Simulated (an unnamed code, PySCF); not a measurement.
# The cost of calculations on C4H2BrClN2

C4H2BrClN2 (SMILES Clc1ccnc(Br)n1) has 10 atoms, and is taken here as neutral and with spin multiplicity 1. A run at the CCSD(T)/def2-SVP level (144 basis functions) finished in 75 s in the unnamed code, on 2 threads of an Arm Neoverse V2.

Neighbour distances include: C–Br 1.88 Å, C–Cl 1.72 Å, C–N 1.32 to 1.33 Å, C–C 1.39 to 1.40 Å. Single points, computed with the unnamed code. Each one ran with 2 threads of an Arm Neoverse V2.

| Method | Basis | Energy (hartree) | Correlation energy (hartree) | Wall time | Notes |
| --- | --- | --- | --- | --- | --- |
| MP2 | def2-TZVPP (304 functions) | −3295.01250 | −1.46820 | 20 s | 20 frozen orbitals |
| CCSD(T) | def2-SVP (144 functions) | −3294.03491 | −1.26377 | 75 s | 20 frozen orbitals |

No cost ratio is given, since the runs differ in settings.

Another geometry was used too. Neighbour distances include: C–Br 1.87 Å, C–Cl 1.71 Å, C–N 1.31 to 1.32 Å, C–C 1.39 Å. NMR calculation, computed with PySCF 2.14.0 (with in-house routines). Settings: pcSseg-1 (177 functions); density fitting; continuum solvent, methanol; CAM-B3LYP. Result: mean C shielding 20.2 ppm, mean H shielding 23.45 ppm, HOMO–LUMO gap 8.63 eV.

Neighbour distances include: C–Br 1.87 Å, C–Cl 1.71 Å, C–N 1.31 to 1.32 Å, C–C 1.39 Å. Single point, run with the unnamed code. Settings: def2-SVP (144 functions); no search from other starts. r²SCAN-D4 took 4.8 s on 2 threads of an Arm Neoverse V2. Result: energy −3296.65102 hartree, HOMO–LUMO gap 4.17 eV.

The CCSD(T)/def2-SVP run was launched with `dft run input.yaml --threads 2 --pin off --max-ram 5220MiB --events-out events.jsonl --progress --plain --runs-dir runs`.

Times are wall-clock times, each measured once on a shared host, where other jobs can slow it. The unnamed code was a development build of December 2026, and later builds may differ in speed. Unless noted, its times include a search for a lower state from other starts. The results hold for the settings shown, and need not be converged.
